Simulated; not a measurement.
# C2HCl2FHf at 11 levels of theory: results, times and hardware

C2HCl2FHf (SMILES C#[C][Hf]([F])([Cl])[Cl]) has 7 atoms, and is taken here as neutral and with spin multiplicity 1. A run at the CCSD(T)/def2-TZVPP level (247 basis functions) needed 8.1 min, on 4 threads of an Arm Neoverse N1. Every run below took under ten minutes.

Neighbour distances include: Hf–Cl 2.33 Å, Hf–F 1.88 Å, Hf–C 2.16 Å, C–C 1.21 Å. Single points, computed with an electronic-structure code. Settings: core potential. Each one ran with 4 threads of an Arm Neoverse N1.

| Method | Basis | Energy (hartree) | Correlation energy (hartree) | HOMO–LUMO gap (eV) | Dipole (D) | Wall time | Notes |
| --- | --- | --- | --- | --- | --- | --- | --- |
| LDA | def2-TZVPP (247 functions) | −1140.95112 | – | 4.41 | – | 2.6 s |  |
| revPBE-D4 | def2-TZVPP (247 functions) | −1145.22451 | – | 4.49 | – | 4.4 s |  |
| B97M-V | def2-TZVPP (247 functions) | −1145.12701 | – | 4.90 | – | 22 s |  |
| r²SCAN-D4 | def2-TZVPP (247 functions) | −1145.26592 | – | 4.88 | 1.67 | 12 s | also forces |
| CAM-B3LYP-D4 | def2-TZVPP (247 functions) | −1145.31042 | – | 8.85 | – | 8.0 s |  |
| HSE06-D4 | def2-TZVPP (247 functions) | −1144.85507 | – | 5.68 | – | 8.0 s |  |
| PBE0-D4 | def2-TZVPP (247 functions) | −1144.87999 | – | 6.46 | – | 6.5 s |  |
| PBE-QIDH | def2-TZVPP (247 functions) | −1144.60514 | – | – | – | 12 s | 13 frozen orbitals |
| MP2 | def2-QZVPP (422 functions) | −1143.95781 | −1.36454 | – | – | 28 s | 13 frozen orbitals |
| RPA@PBE | def2-TZVPP (247 functions) | −1144.38327 | −1.90870 | – | – | 11 s | 13 frozen orbitals |
| CCSD(T) | def2-TZVPP (247 functions) | −1143.87941 | −1.31957 | – | – | 8.1 min | 13 frozen orbitals |

At the same numerical settings on the same kind of machine, PBE-QIDH/def2-TZVPP took about 4.7 times as long as LDA/def2-TZVPP, RPA@PBE/def2-TZVPP about 4.3 times and CCSD(T)/def2-TZVPP about 190 times. No ratio to LDA/def2-TZVPP is drawn for r²SCAN-D4/def2-TZVPP or MP2/def2-QZVPP, since the runs differ in settings.

The CCSD(T)/def2-TZVPP run was launched with `dft run in.yaml --threads 4 --pin off --events-out ev --progress --plain --max-ram 10444MiB`.

Each time is the wall time of a single run on a shared host, where other jobs can slow it. The program was a development build of December 2026, and later builds may differ in speed. Unless noted, its times include a search for a lower state from other starts. Results belong to these settings; their convergence is not shown here.
